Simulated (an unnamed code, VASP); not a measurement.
# How long does G₀W₀@PBE take for GaAlAs2?

The system is a crystal of composition GaAlAs2. A run at the G₀W₀@PBE level (4 atoms, 4×4×4 k mesh) took 26 s in the unnamed code, on one NVIDIA H100 GPU and 2 threads of an AMD EPYC 7R13 (Zen 3).

Cell: 4 atoms, space group R3m, edges of 6.944 Å, angles of 33.6°, 22.83 Å³ per atom. Single points, computed with the unnamed code. Settings: no spin polarisation.

| Method | Basis | k mesh | Gap (eV) | Pressure (GPa) | Largest force (eV/Å) | Wall time | Hardware | Notes |
| --- | --- | --- | --- | --- | --- | --- | --- | --- |
| PBE | PAW, 420 eV | 8×8×8 | 0.88 | 2.3 | 0.050 | 14 s | 2 threads, Arm Neoverse V1 | also forces, stress and bands on a path |
| r²SCAN | PAW, 500 eV | 6×6×6 | 1.34 | 0.0 | 0.000 | 11 s | 2 threads, Arm Neoverse V1 | also forces and stress |
| HSE06 | PAW, 420 eV | 4×4×4 | 1.74 | 0.5 | 0.034 | 49 s | 4 threads, Arm Neoverse N1 | also forces, stress and fields on a grid |
| G₀W₀@HSE06 | PAW, 420 eV | 4×4×4 | 2.06 | – | – | 71 s | 1 × NVIDIA H100 + 2 threads, AMD EPYC 7R13 (Zen 3) | 500 empty bands; screening to 180 eV; contour deformation |
| G₀W₀@PBE | PAW, 420 eV | 4×4×4 | 1.65 | – | – | 26 s | 1 × NVIDIA H100 + 2 threads, AMD EPYC 7R13 (Zen 3) | 500 empty bands; screening to 180 eV; contour deformation |
| G₀W₀@PBE0 | PAW, 420 eV | 4×4×4 | 2.22 | – | – | 83 s | 1 × NVIDIA H100 + 2 threads, AMD EPYC 7R13 (Zen 3) | 500 empty bands; screening to 180 eV; contour deformation |

No ratio to PBE is drawn for the higher levels, since the runs differ in hardware or settings. The 2.06 eV of G₀W₀@HSE06 is a quasiparticle gap; its starting point has 1.74 eV.

Starting cell: 4 atoms, space group R3m, edges of 7.020 Å, angles of 33.6°, 23.60 Å³ per atom. Relaxations of cell and atoms, run with VASP 6.6.1. Settings: plane waves to 600 eV with PAW (Al, As, Ga_d); a 6×6×6 k mesh; no spin polarisation. Hardware for each run: 1 MPI rank on an AMD EPYC 9R45 (Zen 5).

| Method | Relaxed volume (Å³/atom) | Gap (eV) |
| --- | --- | --- |
| PBEsol | 22.83 | 0.81 |
| r²SCAN | 22.83 | 1.32 |

The gap is 0.51 eV wider with r²SCAN than with PBEsol.

Each step of the r²SCAN (VASP) run was launched with `mpirun -np 1 vasp_std > vasp.out`.

Times are wall-clock times, each measured once on a shared host, where other jobs can slow it. Other jobs may have used the GPU too. The unnamed code was a development build of December 2026, and later builds may differ in speed. Gaps are read on the k mesh, which can miss the band edges. Results belong to these settings; their convergence is not shown here.
